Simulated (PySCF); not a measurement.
# What ωB97X-D and PBE0 cost for C6H11PS2

C6H11PS2 (SMILES C=CP1(=S)CCSCC1) has 20 atoms, and is taken here as neutral and with spin multiplicity 1. An NMR calculation at the PBE0/pcSseg-1 level (229 basis functions) took 55 s in PySCF, on 1 thread of an Arm Neoverse V1.

Neighbour distances include: P–S 1.95 Å, C–S 1.82 Å, C–P 1.81 to 1.84 Å, C–C 1.33 to 1.52 Å. NMR calculations, run with PySCF 2.14.0 (with in-house routines). Settings: pcSseg-1 (229 functions); density fitting. Each run used 1 thread of an Arm Neoverse V1.
- PBE0 (continuum solvent, methanol; also field gradients): 55 s; mean C shielding 115.1 ppm, mean H shielding 27.58 ppm, HOMO–LUMO gap 5.91 eV
- ωB97X-D: 66 s; mean C shielding 115.1 ppm, mean H shielding 27.96 ppm, HOMO–LUMO gap 9.13 eV

No ratio is drawn from the two times, since the runs differ in settings.

Times are wall-clock times, each measured once on a shared host, where other jobs can slow it. Results belong to these settings; their convergence is not shown here.
